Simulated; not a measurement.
# LiYSe2 at 2 levels of theory: results, times and hardware

The system is a crystal of composition LiYSe2. A relaxation of cell and atoms at the r²SCAN+rVV10 level (8 atoms, 6×6×6 k mesh) needed 1.9 min, on 4 threads of an Arm Neoverse V1.

Starting cell: 8 atoms, space group I-42d, edges of 7.582 Å, angles of 133.3°, 133.3° and 68.2°, 28.35 Å³ per atom. Relaxation of cell and atoms, run with an electronic-structure code. Settings: plane waves to 500 eV with PAW; a 6×6×6 k mesh; no spin polarisation. r²SCAN+rVV10 took 1.9 min on 4 threads of an Arm Neoverse V1. Result: relaxed volume 28.75 Å³/atom, gap 2.98 eV.

Starting cell: 8 atoms, space group P1, edges of 7.615, 7.377 and 7.513 Å, angles of 132.2°, 134° and 68°, 27.68 Å³ per atom. Relaxation of cell and atoms, run with an electronic-structure code. Settings: plane waves to 420 eV with PAW; a 4×4×4 k mesh; no spin polarisation. PBEsol took 98 s on 4 threads of an Arm Neoverse V1. Result: relaxed volume 28.35 Å³/atom, gap 2.57 eV.

The r²SCAN+rVV10 run was launched with `dft run input.yaml --threads 4 --pin off --max-ram 4608MiB --backend cpu --events-out ev --progress --plain --runs-dir out`.

Each time is the wall time of a single run on a host shared with other jobs, which makes it rough. The program was a development build of December 2026, and later builds may differ in speed. Gaps are read on the k mesh, which can miss the band edges. The results hold for the settings shown, and need not be converged.
